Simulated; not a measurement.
Si8H16O2: results and run times by method

Si8H16O2 has 26 atoms, and is taken here as neutral and with spin multiplicity 3, which need not be its ground state. A run at the PBE0-D4/def2-SVP level (252 basis functions) took 31 s, on 4 threads of an Arm Neoverse V2. Every run below took under a minute.

Neighbour distances: Si–Si 2.34 to 2.36 Å, Si–O 1.68 Å, Si–H 1.49 to 1.50 Å, O–H 0.96 to 0.97 Å. Single points, computed with an electronic-structure code. Settings: def2-SVP (252 functions); unrestricted; no search from other starts. Each one ran with 4 threads of an Arm Neoverse V2.

Method   Energy (hartree)  Wall time  Notes
PBE-D4   −2473.75739       17 s       started from an earlier run
PBE0-D4  −2473.98347       31 s

No ratio is drawn from the two times, since the runs differ in settings.

The PBE0-D4 run was launched with:
    dft run in.yaml --threads 4 --pin off --events-out ev --progress --plain --max-ram 6963MiB

Each time is the wall time of a single run on a shared host, where other jobs can slow it. The times of the program are those of a development build of December 2026. The results hold for the settings shown, and need not be converged.
